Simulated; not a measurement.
# InBGeH4Cl: results and run times by method

InBGeH4Cl has 8 atoms, and is taken here with a charge of +1 and with spin multiplicity 1. A run at the r²SCAN-D4/def2-SVP level (110 basis functions) needed 1.1 s, on 2 threads of an Intel Xeon 6975P-C (Granite Rapids). Every run below took under ten seconds.

Neighbour distances: In–Cl 2.78 Å, B–Cl 1.68 Å, Ge–H 1.68 Å, B–H 1.17 Å. No bond of normal length joins InBH2Cl and GeH2, which come within 2.99 Å. Single points, computed with an electronic-structure code. Hardware for each run: 2 threads of an Intel Xeon 6975P-C (Granite Rapids).

| Method | Basis | Energy (hartree) | HOMO–LUMO gap (eV) | Wall time | Notes |
| --- | --- | --- | --- | --- | --- |
| r²SCAN-D4 | def2-SVP (110 functions) | −2753.90648 | 2.71 | 1.1 s | no search from other starts; core potential |
| HF | STO-3G (63 functions) | −8215.67475 | – | 0.44 s |  |

No cost ratio is given, since the runs differ in settings.

The r²SCAN-D4/def2-SVP run was launched with `dft run input.yaml --threads 2 --pin off --max-ram 4350MiB --events-out events.jsonl --progress --plain --runs-dir runs`.

Times are wall-clock times, each measured once on a shared host, where other jobs can slow it. The program was a development build of December 2026, and later builds may differ in speed. Unless noted, its times include a search for a lower state from other starts. Results belong to these settings; their convergence is not shown here.
